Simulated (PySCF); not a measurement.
# The cost of calculations on C6H11FO2S

C6H11FO2S (SMILES CSC1COCOC1CF) has 21 atoms, and is taken here as neutral and with spin multiplicity 1. An NMR calculation at the WP04/6-31G* level (166 basis functions) needed 51 s in PySCF, on 1 thread of an Arm Neoverse N1.

Neighbour distances include: C–S 1.82 Å, C–F 1.37 Å, C–O 1.39 to 1.42 Å, C–C 1.53 Å. NMR calculations, run with PySCF 2.14.0 (with in-house routines). Settings: 6-31G* (166 functions); density fitting. Each run used 1 thread of an Arm Neoverse N1.

| Method | Mean C shielding (ppm) | Mean H shielding (ppm) | HOMO–LUMO gap (eV) | Wall time |
| --- | --- | --- | --- | --- |
| LDA | 128.5 | 27.97 | 5.24 | 58 s |
| WP04 | 122.7 | 29.05 | 6.75 | 51 s |

With matching settings and hardware, WP04 took about 0.87 times as long as LDA. A ratio under one can come from fewer iterations or a quieter host.

Each time is the wall time of a single run on a host shared with other jobs, which makes it rough. The results hold for the settings shown, and need not be converged.
